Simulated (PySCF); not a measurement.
# C6H5Cl2F3 at 2 levels of theory: results, times and hardware

C6H5Cl2F3 (SMILES FC(F)(F)C1CCC(Cl)=C1Cl) has 16 atoms, and is taken here as neutral and with spin multiplicity 1. An NMR calculation at the PBE0/pcSseg-1 level (226 basis functions) needed 26 s in PySCF, on 2 threads of an Intel Xeon Platinum 8488C (Sapphire Rapids). Every run below took under five minutes.

Neighbour distances: C–Cl 1.71 Å, C–F 1.33 to 1.34 Å, C–C 1.34 to 1.54 Å, C–H 1.10 Å. NMR calculations, run with PySCF 2.14.0 (with in-house routines). Settings: density fitting. Each run used 2 threads of an Intel Xeon Platinum 8488C (Sapphire Rapids).
- CAM-B3LYP (pcSseg-2, 480 functions): 2.2 min; mean C shielding 88.6 ppm, mean H shielding 28.84 ppm, HOMO–LUMO gap 8.97 eV
- PBE0 (pcSseg-1, 226 functions; also field gradients): 26 s; mean C shielding 95.5 ppm, mean H shielding 28.89 ppm, HOMO–LUMO gap 6.64 eV

No cost ratio is given, since the runs differ in settings.

Times are wall-clock times, each measured once on a shared host, where other jobs can slow it. Results belong to these settings; their convergence is not shown here.
